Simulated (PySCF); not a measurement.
# What PBE and B3LYP cost for HoH3O3

HoH3O3 has 7 atoms, and is taken here as neutral and with spin multiplicity 1. A run at the B3LYP level (90 basis functions) took 4.2 s in PySCF, on 2 threads of an Arm Neoverse V1, building on an earlier run.

Neighbour distances: Ho–O 2.04 Å, O–H 0.96 Å. Single points with forces, run with PySCF 2.14.0. Settings: Ho lcecp-1-SVP with ECP56, O def2-SVP, H def2-SVP (90 functions); density fitting; 10 f electrons in the core, outside the multiplicity; started from an earlier run. Hardware for each run: 2 threads of an Arm Neoverse V1.
- PBE: 5.3 s; energy −264.92135 hartree, HOMO–LUMO gap 3.87 eV, dipole 0.08 D
- revPBE: 4.4 s; energy −265.11101 hartree, HOMO–LUMO gap 3.94 eV, dipole 0.08 D
- B3LYP: 4.2 s; energy −265.16924 hartree, HOMO–LUMO gap 5.64 eV, dipole 0.09 D
- PBE0: 5.9 s; energy −264.90017 hartree, HOMO–LUMO gap 6.29 eV, dipole 0.09 D

No ratio to PBE is drawn for B3LYP or PBE0, because of a start from an earlier run.

The B3LYP run was launched with `OMP_NUM_THREADS=2 python run.py`.

Each time is the wall time of a single run on a host shared with other jobs, which makes it rough. The results hold for the settings shown, and need not be converged.
